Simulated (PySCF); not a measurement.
What OPBE and PBE0 cost for C6H10O2

C6H10O2 (SMILES CCC=CC(=O)OC) has 18 atoms, and is taken here as neutral and with spin multiplicity 1. An NMR calculation at the PBE0/pcSseg-1 level (186 basis functions) took 36 s in PySCF, on 1 thread of an Intel Xeon Platinum 8375C (Ice Lake).

Neighbour distances: C–O 1.21 to 1.42 Å, C–C 1.33 to 1.53 Å, C–H 1.08 to 1.09 Å. NMR calculations, computed with PySCF 2.14.0 (with in-house routines). Settings: density fitting.

Method  Basis                     Mean C shielding (ppm)  Mean H shielding (ppm)  HOMO–LUMO gap (eV)  Wall time  Hardware                                               Notes
OPBE    6-31G* (132 functions)    112.9                   29.07                   4.06                36 s       1 thread, Intel Xeon Platinum 8488C (Sapphire Rapids)  also field gradients, a triplet excitation and fields on a grid
PBE0    pcSseg-1 (186 functions)  93.4                    28.32                   6.55                36 s       1 thread, Intel Xeon Platinum 8375C (Ice Lake)

No ratio is drawn from the two times, since the runs differ in hardware and settings.

Times are wall-clock times, each measured once on a host shared with other jobs, which makes it rough. The results hold for the settings shown, and need not be converged.
